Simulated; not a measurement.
# Timings for AlNH5F: PBE and PBE0

AlNH5F has 8 atoms, and is taken here as neutral and with spin multiplicity 1. A geometry optimisation at the PBE0-D4/cc-pVDZ level (71 basis functions) finished in 20 s, on 2 threads of an Arm Neoverse V2.

Neighbour distances at the start: Al–N 1.88 Å, Al–H 1.59 Å, F–H 0.93 Å, N–H 1.02 Å. No bond of normal length joins AlNH4 and HF, which come within 2.25 Å. Geometry optimisation, run with an electronic-structure code. Settings: cc-pVDZ (71 functions). PBE0-D4 took 20 s on 2 threads of an Arm Neoverse V2. Result: energy −399.85073 hartree, dipole 5.75 D.

Neighbour distances at the start: Al–N 1.88 Å, Al–H 1.59 Å, F–H 0.94 Å, N–H 1.02 Å. No bond of normal length joins AlNH4 and HF, which come within 2.25 Å. Geometry optimisation, run with an electronic-structure code. Settings: def2-SVP (71 functions). PBE-D4 took 66 s on 2 threads of an AMD EPYC (Zen 3). Result: energy −399.61815 hartree, dipole 5.68 D.

The PBE0-D4/cc-pVDZ run was launched with `dft run input.yaml --threads 2 --pin off --max-ram 3072MiB --backend cpu --events-out ev --progress --plain --runs-dir out`.

Times are wall-clock times, each measured once on a shared host, where other jobs can slow it. The times of the program are those of a development build of December 2026. Unless noted, its times include a search for a lower state from other starts. Results belong to these settings; their convergence is not shown here.
